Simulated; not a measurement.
# Timings for CH7B3BrN3: r²SCAN and PBE0

CH7B3BrN3 (SMILES CB1NBNB(Br)N1) has 15 atoms, and is taken here as neutral and with spin multiplicity 3, which need not be its ground state. A run at the PBE0/def2-SVPD level (237 basis functions) took 3.5 min, on 2 threads of an Intel Xeon at 2.5 GHz (Skylake/Cascade Lake). Every run below took under five minutes.

Neighbour distances include: B–Br 1.95 Å, B–N 1.42 to 1.44 Å, B–C 1.58 Å, N–H 1.01 Å. Single point, run with an electronic-structure code. Settings: def2-SVPD (237 functions); unrestricted. PBE0 took 3.5 min on 2 threads of an Intel Xeon at 2.5 GHz (Skylake/Cascade Lake). Result: energy −2854.24363 hartree.

Another geometry was used too. Neighbour distances include: B–Br 1.90 Å, B–N 1.41 to 1.43 Å, B–C 1.59 Å, N–H 1.01 Å. Single point, computed with an electronic-structure code. Settings: def2-SVP (165 functions); unrestricted; no search from other starts. r²SCAN-D4 took 21 s on 2 threads of an Intel Xeon at 2.5 GHz (Skylake/Cascade Lake). Result: energy −2854.68957 hartree.

The PBE0/def2-SVPD run was launched with `dft run input.yaml --threads 2 --pin off --max-ram 5220MiB --events-out events.jsonl --progress --plain --runs-dir runs`.

Times are wall-clock times, each measured once on a host shared with other jobs, which makes it rough. The program was a development build of December 2026, and later builds may differ in speed. Unless noted, its times include a search for a lower state from other starts. The results hold for the settings shown, and need not be converged.
